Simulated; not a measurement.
# CH4FNO3 at 2 levels of theory: results, times and hardware

CH4FNO3 (SMILES OC(F)N(O)O) has 10 atoms, and is taken here as neutral and with spin multiplicity 1. A run at the r²SCAN-D4/def2-SVP level (104 basis functions) finished in 1.6 s, on 2 threads of an Arm Neoverse V2. Every run below took under ten seconds.

Neighbour distances include: C–F 1.41 Å, N–O 1.38 to 1.43 Å, C–O 1.34 Å, C–N 1.44 Å. Single points, computed with an electronic-structure code. Each run used 2 threads of an Arm Neoverse V2.

| Method | Basis | Energy (hartree) | Wall time | Notes |
| --- | --- | --- | --- | --- |
| r²SCAN-D4 | def2-SVP (104 functions) | −420.15285 | 1.6 s | no search from other starts |
| HF | STO-3G (34 functions) | −412.94549 | 0.12 s |  |

No ratio is drawn from the two times, since the runs differ in settings.

The r²SCAN-D4/def2-SVP run was launched with `dft run input.yaml --threads 2 --pin off --max-ram 4350MiB --events-out events.jsonl --progress --plain --runs-dir runs`.

Times are wall-clock times, each measured once on a shared host, where other jobs can slow it. The times of the program are those of a development build of December 2026. Unless noted, its times include a search for a lower state from other starts. The results hold for the settings shown, and need not be converged.
